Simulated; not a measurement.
# C7H14N2: results and run times by method

C7H14N2 (SMILES CN=C(C)C=C(C)NC) has 23 atoms, and is taken here as neutral and with spin multiplicity 1. A run at the CCSD(T)/def2-TZVPP level (475 basis functions) finished in 29 s, on one NVIDIA H100 GPU and 4 threads of an AMD EPYC 7R13 (Zen 3). Every run below took under a minute.

Neighbour distances: C–N 1.30 to 1.44 Å, C–C 1.37 to 1.51 Å, N–H 1.03 Å, C–H 1.08 to 1.10 Å. Single points, run with an electronic-structure code. Each run used one NVIDIA H100 GPU and 4 threads of an AMD EPYC 7R13 (Zen 3).

| Method | Basis | Energy (hartree) | Correlation energy (hartree) | HOMO–LUMO gap (eV) | Dipole (D) | Wall time | Notes |
| --- | --- | --- | --- | --- | --- | --- | --- |
| LDA | def2-TZVPP (475 functions) | −381.34274 | – | 3.21 | – | 1.9 s |  |
| revPBE-D4 | def2-TZVPP (475 functions) | −384.75275 | – | 3.25 | – | 2.2 s |  |
| B97M-V | def2-TZVPP (475 functions) | −384.79821 | – | 3.64 | – | 3.3 s |  |
| r²SCAN-D4 | def2-TZVPP (475 functions) | −384.58010 | – | 3.54 | 1.31 | 2.9 s | also forces |
| CAM-B3LYP-D4 | def2-TZVPP (475 functions) | −384.61088 | – | 7.38 | – | 2.8 s |  |
| HSE06-D4 | def2-TZVPP (475 functions) | −384.33279 | – | 4.32 | – | 2.5 s |  |
| PBE0-D4 | def2-TZVPP (475 functions) | −384.35645 | – | 5.08 | – | 2.3 s |  |
| B2PLYP | def2-TZVPP (475 functions) | −384.45642 | – | – | – | 3.6 s | 9 frozen orbitals |
| MP2 | def2-QZVPP (933 functions) | −383.95911 | −1.70677 | – | – | 4.7 s | 9 frozen orbitals |
| RPA@PBE | def2-TZVPP (475 functions) | −384.75625 | −2.61497 | – | – | 6.0 s | 9 frozen orbitals |
| CCSD(T) | def2-TZVPP (475 functions) | −383.97796 | −1.74322 | – | – | 29 s | 9 frozen orbitals |

No ratio to LDA/def2-TZVPP is drawn for the higher levels, because of different settings or a GPU on a shared host.

The CCSD(T)/def2-TZVPP run was launched with `dft run in.yaml --threads 4 --pin off --events-out ev --progress --plain --max-ram 46080MiB --backend cuda --devices 0, --max-vram 37GiB`.

Times are wall-clock times, each measured once on a shared host, where other jobs can slow it. Other jobs may have used the GPU too. The times of the program are those of a development build of December 2026. Unless noted, its times include a search for a lower state from other starts. The results hold for the settings shown, and need not be converged.
